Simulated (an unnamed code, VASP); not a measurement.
# LaPt4In at 2 levels of theory: results, times and hardware

The system is a periodic cell of composition LaPt4In. A run at the r²SCAN level (24 atoms, 3×3×3 k mesh) needed 27 min in VASP, with 1 MPI rank on an AMD EPYC (Zen 5).

Cell: 24 atoms, space group F-43m, edges of 7.638 Å, angles of 90°, 18.57 Å³ per atom. Single point with forces and stress, computed with the unnamed code. Settings: plane waves to 420 eV with PAW; a 3×3×3 k mesh; no spin polarisation; PBEsol on 8 threads of an Intel Xeon Platinum 8259CL (Cascade Lake). Result: no gap, pressure 0.1 GPa, largest force 0.021 eV/Å.

Another cell: 24 atoms, space group F-43m, edges of 7.698 Å, angles of 90°, 19.01 Å³ per atom. Single point with forces, stress and fields on a grid, run with VASP 6.6.1. Settings: plane waves to 550 eV with PAW (In_d, La, Pt); a 3×3×3 k mesh; no spin polarisation. r²SCAN took 27 min with 1 MPI rank on an AMD EPYC (Zen 5). Result: no gap, pressure 0.2 GPa, largest force 0.033 eV/Å.

The time of r²SCAN includes a first step with PBE, which took 10 min.

Each step of the r²SCAN run was launched with `mpirun -np 1 vasp_std > vasp.out`.

Times are wall-clock times, each measured once on a host shared with other jobs, which makes it rough. The unnamed code was a development build of December 2026. Results belong to these settings; their convergence is not shown here.
